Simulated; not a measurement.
The cost of calculations on GaAlHCl

GaAlHCl has 4 atoms, and is taken here with a charge of +1 and with spin multiplicity 2. A run at the CCSDT(Q)/cc-pVDZ level (68 basis functions) needed 98 s, on 1 thread of an Arm Neoverse V1.

Neighbour distances: Ga–Al 2.65 Å, Al–Cl 2.13 Å, Ga–H 1.88 Å, Al–H 1.90 Å. Single points, computed with an electronic-structure code. Hardware for each run: 1 thread of an Arm Neoverse V1.

Method          Basis                   Energy (hartree)  Correlation energy (hartree)  Wall time  Notes
PBE             cc-pVDZ (68 functions)  −2627.18179       –                             5.5 s      unrestricted
r²SCAN          cc-pVDZ (68 functions)  −2627.72142       –                             17 s       unrestricted
HF              cc-pVDZ (68 functions)  −2624.99262       –                             7.0 s      unrestricted
B3LYP           cc-pVDZ (68 functions)  −2627.88343       –                             6.0 s      unrestricted
HSE06           cc-pVDZ (68 functions)  −2627.26339       –                             6.0 s      unrestricted
ωB97M-V         cc-pVDZ (68 functions)  −2627.65254       –                             27 s       unrestricted
B2PLYP          cc-pVDZ (68 functions)  −2627.11463       –                             9.0 s      24 frozen orbitals; unrestricted
RPA@PBE         cc-pVDZ (68 functions)  −2625.36448       −0.41059                      10 s       24 frozen orbitals; unrestricted
SC-NEVPT2(5,5)  STO-3G (37 functions)   −2595.07664       –                             12 s       frozen core; restricted open-shell
CCSD            cc-pVDZ (68 functions)  −2625.26400       −0.27137                      26 s       19 frozen orbitals; unrestricted
CCSD(T)         cc-pVDZ (68 functions)  −2625.25275       −0.26012                      20 s       24 frozen orbitals; unrestricted
CCSDT           6-31G (57 functions)    −2624.73683       −0.13196                      24 s       24 frozen orbitals; restricted open-shell
CCSDT(Q)        cc-pVDZ (68 functions)  −2625.25456       −0.26193                      98 s       24 frozen orbitals; unrestricted

No ratio to PBE/cc-pVDZ is drawn for the higher levels, because of different settings or searches for a lower state. CCSDT(Q)/cc-pVDZ lies 1.81 millihartree below CCSD(T)/cc-pVDZ.

The CCSDT(Q)/cc-pVDZ run was launched with:
    dft run in.yaml --threads 1 --pin off --events-out ev --progress --plain --max-ram 2393MiB

Times are wall-clock times, each measured once on a host shared with other jobs, which makes it rough. The program was a development build of December 2026, and later builds may differ in speed. Unless noted, its times include a search for a lower state from other starts. Results belong to these settings; their convergence is not shown here.
